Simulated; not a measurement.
# The cost of calculations on GeSiH3

GeSiH3 has 5 atoms, and is taken here as neutral and with spin multiplicity 4, which need not be its ground state. A run at the CCSDT(Q)/cc-pVDZ level (60 basis functions) took 33 s, on 1 thread of an Intel Xeon Platinum 8259CL (Cascade Lake).

Neighbour distances: Ge–Si 2.42 Å, Ge–H 1.54 to 1.55 Å. Single points, run with an electronic-structure code. Settings: unrestricted.

| Method | Basis | Energy (hartree) | Correlation energy (hartree) | Dipole (D) | Wall time | Hardware | Notes |
| --- | --- | --- | --- | --- | --- | --- | --- |
| PBE | cc-pVDZ (60 functions) | −2367.65600 | – | – | 1.9 s | 1 thread, Intel Xeon Platinum 8259CL (Cascade Lake) |  |
| B97M-V | cc-pVDZ (60 functions) | −2367.66229 | – | – | 8.0 s | 1 thread, Intel Xeon Platinum 8259CL (Cascade Lake) |  |
| r²SCAN | cc-pVDZ (60 functions) | −2368.09082 | – | 0.75 | 5.5 s | 1 thread, Intel Xeon Platinum 8259CL (Cascade Lake) | also forces |
| HF | cc-pVDZ (60 functions) | −2365.91578 | – | – | 2.6 s | 1 thread, Intel Xeon Platinum 8259CL (Cascade Lake) |  |
| B3LYP | cc-pVDZ (60 functions) | −2368.19011 | – | – | 3.0 s | 1 thread, Intel Xeon Platinum 8259CL (Cascade Lake) |  |
| r²SCANh | cc-pVDZ (60 functions) | −2368.08297 | – | – | 7.0 s | 1 thread, Intel Xeon Platinum 8259CL (Cascade Lake) |  |
| ωB97M-V | cc-pVDZ (60 functions) | −2367.97149 | – | 0.82 | 13 s | 1 thread, Intel Xeon Platinum 8259CL (Cascade Lake) | also forces |
| B2PLYP | cc-pVDZ (60 functions) | −2367.57322 | – | – | 3.1 s | 1 thread, Intel Xeon Platinum 8259CL (Cascade Lake) | 19 frozen orbitals |
| RPA@PBE | cc-pVDZ (60 functions) | −2366.20646 | −0.32226 | – | 2.6 s | 1 thread, Intel Xeon Platinum 8259CL (Cascade Lake) | 19 frozen orbitals |
| CCSD(T) | cc-pVDZ (60 functions) | −2366.10716 | −0.19138 | – | 8.5 s | 1 thread, Intel Xeon Platinum 8259CL (Cascade Lake) | 19 frozen orbitals; also forces |
| CCSD(T) | cc-pVTZ (119 functions) | −2366.22691 | −0.22975 | – | 14 s | 1 × NVIDIA H100 + 2 threads, AMD EPYC 7R13 (Zen 3) | 19 frozen orbitals; also forces |
| CCSDT | STO-3G (30 functions) | −2339.03972 | −0.06783 | – | 1.6 s | 1 thread, Intel Xeon Platinum 8259CL (Cascade Lake) | 19 frozen orbitals |
| CCSDT(Q) | cc-pVDZ (60 functions) | −2366.10863 | −0.19285 | – | 33 s | 1 thread, Intel Xeon Platinum 8259CL (Cascade Lake) | 19 frozen orbitals |

No ratio to PBE/cc-pVDZ is drawn for the higher levels, because of different hardware or settings or searches for a lower state. CCSDT(Q)/cc-pVDZ lies 1.47 millihartree below CCSD(T)/cc-pVDZ.

The CCSDT(Q)/cc-pVDZ run was launched with `dft run in.yaml --threads 1 --pin off --events-out ev --progress --plain --max-ram 2393MiB`.

Times are wall-clock times, each measured once on a host shared with other jobs, which makes it rough. Other jobs may have used the GPU too. The times of the program are those of a development build of December 2026. Unless noted, its times include a search for a lower state from other starts. The results hold for the settings shown, and need not be converged.
